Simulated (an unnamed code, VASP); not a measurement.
# PBEsol and r²SCAN for YBiCl6

The system is a crystal of composition YBiCl6. A relaxation of cell and atoms at the r²SCAN+rVV10 level (8 atoms, 4×4×4 k mesh) took 39 s in the unnamed code, on 4 threads of an Arm Neoverse V1.

Starting cell: 8 atoms, space group Fm-3m, edges of 7.492 Å, angles of 60°, 37.17 Å³ per atom. Relaxation of cell and atoms, computed with the unnamed code. Further output: fields on a grid. Settings: plane waves to 500 eV with PAW; a 4×4×4 k mesh; no spin polarisation. r²SCAN+rVV10 took 39 s on 4 threads of an Arm Neoverse V1. Result: relaxed volume 37.65 Å³/atom, gap 4.16 eV.

The cell is the same as at the start above. Single point with forces, stress and fields on a grid, computed with VASP 6.6.1. Settings: plane waves to 500 eV with PAW (Bi_d, Cl, Y_sv); a 4×4×4 k mesh; no spin polarisation; PBEsol. Result: gap 3.59 eV, pressure 0.0 GPa.

The r²SCAN+rVV10 run was launched with `dft run input.yaml --threads 4 --pin off --max-ram 4608MiB --backend cpu --events-out ev --progress --plain --runs-dir out`.

Each time is the wall time of a single run on a shared host, where other jobs can slow it. The times of the unnamed code are those of a development build of December 2026. Gaps are read on the k mesh, which can miss the band edges. Results belong to these settings; their convergence is not shown here.
